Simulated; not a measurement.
# CHAlNSe: results and run times by method

CHAlNSe (SMILES [Se]=[C]1[NH][Al]1) has 5 atoms, and is taken here as neutral and with spin multiplicity 2. A run at the r²SCAN-D4/def2-SVP level (83 basis functions) finished in 6.6 s, on 1 thread of an Arm Neoverse V1. Every run below took under ten seconds.

Neighbour distances include: C–Se 1.77 Å, Al–N 1.88 Å, Al–C 2.03 Å, C–N 1.33 Å. Single points, computed with an electronic-structure code. Settings: unrestricted. Hardware for each run: 1 thread of an Arm Neoverse V1.

| Method | Basis | Energy (hartree) | Wall time | Notes |
| --- | --- | --- | --- | --- |
| r²SCAN-D4 | def2-SVP (83 functions) | −2736.88213 | 6.6 s | no search from other starts |
| HF | STO-3G (38 functions) | −2704.22902 | 1.6 s |  |

No cost ratio is given, since the runs differ in settings.

The r²SCAN-D4/def2-SVP run was launched with `dft run input.yaml --threads 1 --pin off --max-ram 2610MiB --events-out events.jsonl --progress --plain --runs-dir runs`.

Times are wall-clock times, each measured once on a shared host, where other jobs can slow it. The program was a development build of December 2026, and later builds may differ in speed. Unless noted, its times include a search for a lower state from other starts. The results hold for the settings shown, and need not be converged.
